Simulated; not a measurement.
# Ge2Sb2O: results and run times by method

The system is a crystal of composition Ge2Sb2O. A run at the r²SCAN level (5 atoms, 10×10×10 k mesh) took 82 s, on 1 thread of an Intel Xeon 6975P-C (Granite Rapids). Every run below took under five minutes.

Starting cell: 5 atoms, space group Imm2, edges of 6.360 Å, angles of 143.3°, 63.8° and 129.8°, 23.33 Å³ per atom. Relaxation of cell and atoms, run with an electronic-structure code. Settings: plane waves to 420 eV with PAW; a 4×4×4 k mesh; no spin polarisation. PBE took 29 s on 1 thread of an Intel Xeon 6975P-C (Granite Rapids). Result: relaxed volume 27.59 Å³/atom, no gap.

Another cell: 5 atoms, space group Imm2, edges of 6.755 Å, angles of 143.8°, 64.6° and 128.4°, 28.14 Å³ per atom. Single point with forces and stress, computed with an electronic-structure code. Settings: plane waves to 500 eV with PAW; a 10×10×10 k mesh; no spin polarisation. r²SCAN took 82 s on 1 thread of an Intel Xeon 6975P-C (Granite Rapids). Result: no gap, pressure −2.1 GPa, largest force 0.497 eV/Å.

The r²SCAN run was launched with `dft run input.yaml --threads 1 --pin off --max-ram 2560MiB --backend cpu --events-out ev --progress --plain --runs-dir out`.

Times are wall-clock times, each measured once on a host shared with other jobs, which makes it rough. The times of the program are those of a development build of December 2026. The 4×4×4 mesh is coarse, and a denser one would cost more. Results belong to these settings; their convergence is not shown here.
